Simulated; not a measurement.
# Timings for C20H19BO2: PBE, RPA@PBE and more

C20H19BO2 (SMILES OB(O)CCCCc1ccc2ccc3cccc4ccc1c2c34) has 42 atoms, and is taken here as neutral and with spin multiplicity 1. A run at the RPA@PBE/def2-SVP level (417 basis functions) needed 6.0 s, on one NVIDIA H100 GPU and 2 threads of an AMD EPYC 7R13 (Zen 3), building on an earlier run. Every run below took under a minute.

Neighbour distances include: B–O 1.38 Å, C–C 1.37 to 1.54 Å, B–C 1.58 Å, O–H 0.97 Å. Single points, computed with an electronic-structure code. Settings: no search from other starts. Each run used one NVIDIA H100 GPU and 2 threads of an AMD EPYC 7R13 (Zen 3).

| Method | Basis | Energy (hartree) | Correlation energy (hartree) | HOMO–LUMO gap (eV) | Dipole (D) | Wall time | Notes |
| --- | --- | --- | --- | --- | --- | --- | --- |
| PBE-D4 | def2-TZVP (827 functions) | −948.22808 | – | 2.52 | – | 7.0 s | density fitting; started from an earlier run |
| B97M-V | def2-TZVP (827 functions) | −949.40702 | – | 2.74 | – | 7.5 s | density fitting; started from an earlier run |
| r²SCAN-D4 | def2-TZVP (827 functions) | −948.86212 | – | 2.70 | – | 8.0 s | density fitting; started from an earlier run |
| HF | 6-31G (245 functions) | −942.64295 | – | 8.45 | – | 2.4 s |  |
| B3LYP-D4 | def2-TZVP (827 functions) | −949.47774 | – | 3.63 | – | 5.5 s | density fitting; started from an earlier run |
| PBE0-D4 | def2-TZVP (827 functions) | −948.30536 | – | 3.93 | 2.60 | 8.0 s | density fitting; started from an earlier run; also forces |
| PBE-QIDH | def2-TZVP (827 functions) | −948.09164 | – | – | – | 26 s | 23 frozen orbitals; density fitting; started from an earlier run; also forces |
| MP2 | def2-SVP (417 functions) | −945.39781 | −3.09028 | – | – | 5.0 s | 23 frozen orbitals; started from an earlier run |
| RPA@PBE | def2-SVP (417 functions) | −946.92810 | −4.78380 | – | – | 6.0 s | 23 frozen orbitals; started from an earlier run |

No ratio to PBE-D4/def2-TZVP is drawn for the higher levels, because of different settings or a start from an earlier run.

The RPA@PBE/def2-SVP run was launched with `dft run in.yaml --threads 2 --pin off --events-out ev --progress --plain --max-ram 20480MiB --backend cuda --devices 0, --max-vram 18GiB`.

Times are wall-clock times, each measured once on a host shared with other jobs, which makes it rough. Other jobs may have used the GPU too. The times of the program are those of a development build of December 2026. Results belong to these settings; their convergence is not shown here.
